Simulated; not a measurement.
# How long does r²SCAN take for K3Ir2O6?

The system is a periodic cell of composition K3Ir2O6. A relaxation of cell and atoms at the r²SCAN level (22 atoms, 3×3×3 k mesh) needed 2.8 min, on 6 threads of an Intel Xeon Platinum 8375C (Ice Lake). Every run below took under five minutes.

Starting cell: 22 atoms, space group R-3, edges of 7.167 Å, angles of 98°, 16.19 Å³ per atom. Relaxations of cell and atoms, run with an electronic-structure code. Settings: a 3×3×3 k mesh; no spin polarisation. Hardware for each run: 6 threads of an Intel Xeon Platinum 8375C (Ice Lake).

| Method | Basis | Relaxed volume (Å³/atom) | Gap (eV) | Wall time |
| --- | --- | --- | --- | --- |
| PBE | PAW (an earlier set), 420 eV | 16.88 | 0.21 | 71 s |
| PBEsol | PAW (an earlier set), 420 eV | 16.08 | 0.22 | 60 s |
| r²SCAN | PAW (an earlier set), 500 eV | 16.25 | 0.24 | 2.8 min |

No ratio to PBE is drawn for r²SCAN, since the runs differ in settings.

The r²SCAN run was launched with `dft run input.yaml --threads 6 --pin off --max-ram 14336MiB --backend cpu --events-out ev --progress --plain --runs-dir out`.

Each time is the wall time of a single run on a shared host, where other jobs can slow it. The times of the program are those of a development build of December 2026. Gaps are read on the k mesh, which can miss the band edges. Results belong to these settings; their convergence is not shown here.
